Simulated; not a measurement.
# Timings for C3H9ClOSi: r²SCAN, CCSD(T) and more

C3H9ClOSi (SMILES COC[SiH](C)Cl) has 15 atoms, and is taken here as neutral and with spin multiplicity 1. A run at the CCSD(T)/def2-SVP level (137 basis functions) took 29 s, on 2 threads of an Arm Neoverse V2. Every run below took under a minute.

Neighbour distances include: Si–Cl 2.09 Å, Si–C 1.87 to 1.89 Å, C–O 1.40 to 1.41 Å, Si–H 1.49 Å. Single points, computed with an electronic-structure code. Each run used 2 threads of an Arm Neoverse V2.

| Method | Basis | Energy (hartree) | Correlation energy (hartree) | Wall time | Notes |
| --- | --- | --- | --- | --- | --- |
| MP2 | def2-TZVPP (334 functions) | −943.36503 | −1.07363 | 11 s | 14 frozen orbitals |
| CCSD(T) | def2-SVP (137 functions) | −942.74511 | −0.93838 | 29 s | 14 frozen orbitals |

No ratio is drawn from the two times, since the runs differ in settings.

Another geometry was used too. Neighbour distances include: Si–Cl 2.03 Å, Si–C 1.90 to 1.91 Å, C–O 1.40 to 1.41 Å, Si–H 1.46 Å. Single point, run with an electronic-structure code. Settings: def2-SVP (137 functions); no search from other starts. r²SCAN-D4 took 2.6 s on 2 threads of an Arm Neoverse V2. Result: energy −944.14609 hartree, HOMO–LUMO gap 6.72 eV.

The CCSD(T)/def2-SVP run was launched with `dft run input.yaml --threads 2 --pin off --max-ram 5220MiB --events-out events.jsonl --progress --plain --runs-dir runs`.

Times are wall-clock times, each measured once on a host shared with other jobs, which makes it rough. The program was a development build of December 2026, and later builds may differ in speed. Unless noted, its times include a search for a lower state from other starts. The results hold for the settings shown, and need not be converged.
